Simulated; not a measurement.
# What HF and r²SCAN cost for C2H9GaN2

C2H9GaN2 (SMILES N[CH2][GaH][CH2]N) has 14 atoms, and is taken here as neutral and with spin multiplicity 1. A run at the r²SCAN-D4/def2-SVP level (133 basis functions) needed 5.7 s, on 2 threads of an AMD EPYC (Zen 3). Every run below took under ten seconds.

Neighbour distances include: Ga–C 2.13 Å, C–N 1.45 Å, Ga–H 1.68 Å, N–H 1.02 Å. Single points, computed with an electronic-structure code. Hardware for each run: 2 threads of an AMD EPYC (Zen 3).
- r²SCAN-D4 (def2-SVP, 133 functions; no search from other starts): 5.7 s; energy −2115.42024 hartree, HOMO–LUMO gap 2.41 eV
- HF (STO-3G, 47 functions): 2.5 s; energy −2088.31155 hartree

No cost ratio is given, since the runs differ in settings.

The r²SCAN-D4/def2-SVP run was launched with `dft run input.yaml --threads 2 --pin off --max-ram 5220MiB --events-out events.jsonl --progress --plain --runs-dir runs`.

Each time is the wall time of a single run on a shared host, where other jobs can slow it. The program was a development build of December 2026, and later builds may differ in speed. Unless noted, its times include a search for a lower state from other starts. Results belong to these settings; their convergence is not shown here.
